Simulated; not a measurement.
# Timings for SnP2H6F4: PBE, PBE0 and more

SnP2H6F4 has 13 atoms, and is taken here with a charge of −1 and with spin multiplicity 2. A run at the PBE0-D4/def2-TZVPD level (356 basis functions) needed 28 s, on 4 threads of an Arm Neoverse V1. Every run below took under a minute.

Neighbour distances: Sn–P 2.68 Å, Sn–F 1.95 Å, P–H 1.41 Å. Single points, computed with an electronic-structure code. Settings: def2-TZVPD (356 functions); unrestricted; no search from other starts; core potential. Each run used 4 threads of an Arm Neoverse V1.

| Method | Energy (hartree) | Wall time | Notes |
| --- | --- | --- | --- |
| PBE-D4 | −1299.62593 | 13 s | started from an earlier run |
| B97M-V | −1299.99866 | 52 s | started from an earlier run |
| PBE0-D4 | −1299.67783 | 28 s |  |

No ratio to PBE-D4 is drawn for B97M-V or PBE0-D4, because of different settings or a start from an earlier run. The highest filled level lies above zero in at least one run, where the extra charge is then held only by the finite basis.

The PBE0-D4 run was launched with `dft run in.yaml --threads 4 --pin off --events-out ev --progress --plain --max-ram 4787MiB`.

Each time is the wall time of a single run on a shared host, where other jobs can slow it. The times of the program are those of a development build of December 2026. The results hold for the settings shown, and need not be converged.
